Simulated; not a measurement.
# What PBE and CCSD(T) cost for WNH

WNH has 3 atoms, and is taken here as neutral and with spin multiplicity 3, which need not be its ground state. A run at the CCSD(T)/def2-QZVPP level (168 basis functions) finished in 18 s, on one NVIDIA H100 GPU and 2 threads of an AMD EPYC 7R13 (Zen 3). Every run below took under five minutes.

Neighbour distances: W–N 1.69 Å, N–H 1.01 Å. Single points, computed with an electronic-structure code. Settings: unrestricted; core potential.

| Method | Basis | Energy (hartree) | Correlation energy (hartree) | Wall time | Hardware | Notes |
| --- | --- | --- | --- | --- | --- | --- |
| BLYP | def2-SVP (51 functions) | −122.27935 | – | 9.5 s | 1 thread, Arm Neoverse V1 |  |
| PBE | def2-SVP (51 functions) | −122.27379 | – | 10 s | 1 thread, Arm Neoverse V1 |  |
| r²SCAN | def2-SVP (51 functions) | −122.29161 | – | 6.5 s | 1 thread, Arm Neoverse V1 |  |
| HF | def2-SVP (51 functions) | −121.29749 | – | 2.3 s | 1 thread, Arm Neoverse V1 |  |
| B3LYP | def2-SVP (51 functions) | −122.32005 | – | 2.7 s | 1 thread, Arm Neoverse V1 |  |
| PBE0 | def2-SVP (51 functions) | −122.21557 | – | 2.9 s | 1 thread, Arm Neoverse V1 |  |
| ωB97M-V | def2-SVP (51 functions) | −122.17713 | – | 17 s | 1 thread, Arm Neoverse V1 |  |
| B2PLYP | def2-SVP (51 functions) | −122.03824 | – | 3.4 s | 1 thread, Arm Neoverse V1 | 5 frozen orbitals |
| RPA@PBE | def2-SVP (51 functions) | −121.74514 | −0.49148 | 12 s | 1 thread, Arm Neoverse V1 | 5 frozen orbitals |
| CCSD(T) | def2-SVP (51 functions) | −121.61991 | −0.32242 | 11 s | 1 thread, Arm Neoverse V1 | 5 frozen orbitals |
| CCSD(T) | def2-QZVPP (168 functions) | −121.79904 | −0.41268 | 18 s | 1 × NVIDIA H100 + 2 threads, AMD EPYC 7R13 (Zen 3) | 5 frozen orbitals |
| CCSDT(Q) | def2-SVP (51 functions) | −121.62388 | −0.32639 | 98 s | 1 thread, Arm Neoverse V1 | 5 frozen orbitals |

No ratio to PBE/def2-SVP is drawn for the higher levels, because of different hardware or settings or searches for a lower state. ⟨S²⟩ of the unrestricted determinant reaches 2.83, against 2.00 for a pure spin state. CCSDT(Q)/def2-SVP lies 3.97 millihartree below CCSD(T)/def2-SVP. The T1 diagnostic reaches 0.092, so coupled cluster is less dependable here than usual.

The CCSD(T)/def2-QZVPP run was launched with `dft run in.yaml --threads 2 --pin off --events-out ev --progress --plain --max-ram 24576MiB --backend cuda --devices 0, --max-vram 18GiB`.

Each time is the wall time of a single run on a shared host, where other jobs can slow it. Other jobs may have used the GPU too. The program was a development build of December 2026, and later builds may differ in speed. Unless noted, its times include a search for a lower state from other starts. The results hold for the settings shown, and need not be converged.
